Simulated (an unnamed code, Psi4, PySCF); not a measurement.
# What PBE and CCSD(T) cost for CHClF2

CHClF2 (SMILES FC(F)Cl) has 5 atoms, and is taken here as neutral and with spin multiplicity 1. A run at the CCSD(T)/def2-TZVPP level (149 basis functions) took 5.5 s in the unnamed code, on 4 threads of a virtual AMD Turin.

Neighbour distances: C–Cl 1.76 Å, C–F 1.33 Å, C–H 1.09 Å. Single points, computed with Psi4 1.11. Settings: 6-311+G** (102 functions).

| Method | Energy (hartree) | Correlation energy (hartree) | HOMO–LUMO gap (eV) | Dipole (D) | Notes |
| --- | --- | --- | --- | --- | --- |
| BLYP | −698.64566 | – | 7.20 | 1.47 | also forces |
| PBE | −698.25472 | – | 7.30 | 1.45 | also forces |
| M06-L | −698.62826 | – | 7.92 | 1.43 | also forces |
| TPSS | −698.71407 | – | 7.60 | 1.49 | also forces |
| HF | −696.89730 | – | 15.10 | 1.76 | also forces |
| BHLYP | −698.57340 | – | 11.73 | 1.65 | also forces |
| CAM-B3LYP | −698.62551 | – | 11.95 | 1.60 | also forces |
| HSE06 | −698.32810 | – | 9.00 | 1.55 | also forces |
| DSD-PBEP86 | −697.95414 | – | – | – | 8 frozen orbitals; density fitting for correlation |
| MP2 | −697.59166 | −0.69436 | – | – | 8 frozen orbitals |
| MP3 | −697.60015 | −0.70285 | – | – | 8 frozen orbitals |
| CCSD(T) | −697.63000 | −0.73270 | – | – | 8 frozen orbitals |

MP2 gives 95 % of the correlation energy of CCSD(T).

Neighbour distances: C–Cl 1.76 Å, C–F 1.33 Å, C–H 1.09 Å. The geometry need not be a minimum. Single points, run with the unnamed code. Each run used 4 threads of a virtual AMD Turin.

| Method | Basis | Energy (hartree) | Correlation energy (hartree) | Wall time | Notes |
| --- | --- | --- | --- | --- | --- |
| PBE-D4 | def2-TZVPP (149 functions) | −698.29116 | – | 0.70 s |  |
| r²SCAN-D4 | def2-TZVPP (149 functions) | −698.57658 | – | 1.4 s |  |
| B3LYP-D4 | def2-TZVPP (149 functions) | −698.72743 | – | 1.1 s |  |
| B2PLYP | def2-TZVPP (149 functions) | −698.44008 | – | 1.6 s | 8 frozen orbitals |
| MP2 | def2-QZVPP (271 functions) | −697.89002 | −0.92914 | 4.2 s | 8 frozen orbitals |
| RPA@PBE | def2-TZVPP (149 functions) | −698.19452 | −1.30852 | 1.6 s | 8 frozen orbitals |
| CCSD(T) | def2-TZVPP (149 functions) | −697.83924 | −0.90148 | 5.5 s | 8 frozen orbitals |

On like hardware and at like settings, B2PLYP/def2-TZVPP took about 1.1 times as long as r²SCAN-D4/def2-TZVPP, RPA@PBE/def2-TZVPP about 1.1 times and CCSD(T)/def2-TZVPP about 3.9 times. No ratio to r²SCAN-D4/def2-TZVPP is drawn for MP2/def2-QZVPP, since the runs differ in settings.

Another geometry was used too. Neighbour distances: C–Cl 1.76 Å, C–F 1.33 Å. No bond of normal length joins CClF2 and H, which come within 1.96 Å. The geometry need not be a minimum. Single points, run with PySCF 2.14.0. Settings: STO-6G (25 functions). Each run used 1 thread of an Arm Neoverse V1.

| Method | Energy (hartree) | Correlation energy (hartree) | HOMO–LUMO gap (eV) | Dipole (D) | Notes |
| --- | --- | --- | --- | --- | --- |
| PBE | −695.30621 | – | 3.83 | 1.45 |  |
| r²SCAN | −695.67505 | – | 4.12 | 1.35 |  |
| PBE0 | −695.38484 | – | 5.96 | 1.34 |  |
| B2PLYP | −695.26658 | – | – | – | 8 frozen orbitals |
| MP2 | −694.20722 | −0.13687 | – | – | 8 frozen orbitals |
| CISD | −694.24265 | −0.17230 | – | – | 8 frozen orbitals |
| CCSD(T) | −694.26531 | −0.19496 | – | – | 8 frozen orbitals |
| CCSDT | −694.26651 | −0.19615 | – | – | 8 frozen orbitals |

CCSDT lies 1.20 millihartree below CCSD(T).

Neighbour distances at the start: C–Cl 1.76 Å, C–F 1.36 Å, C–H 1.09 Å. Geometry optimisations, computed with the unnamed code. Settings: def2-TZVPP (149 functions). Each run used 4 threads of an Intel Xeon Platinum 8259CL (Cascade Lake).

| Method | Energy (hartree) | Correlation energy (hartree) | Dipole (D) | Wall time | Notes |
| --- | --- | --- | --- | --- | --- |
| PBE | −698.28928 | – | 1.35 | 10 s |  |
| r²SCAN | −698.57613 | – | 1.41 | 16 s |  |
| PBE0 | −698.32418 | – | 1.41 | 15 s |  |
| MP2 | −697.78775 | −0.85024 | – | 30 s | 8 frozen orbitals |

No ratio to PBE is drawn for r²SCAN, PBE0 or MP2, because of possibly different numbers of steps.

The CCSD(T)/def2-TZVPP run was launched with `dft run in.yaml --threads 4 --pin off --events-out ev --progress --plain --max-ram 9574MiB`.

Each time is the wall time of a single run on a host shared with other jobs, which makes it rough. The times of the unnamed code are those of a development build of December 2026. Unless noted, its times include a search for a lower state from other starts. Results belong to these settings; their convergence is not shown here.
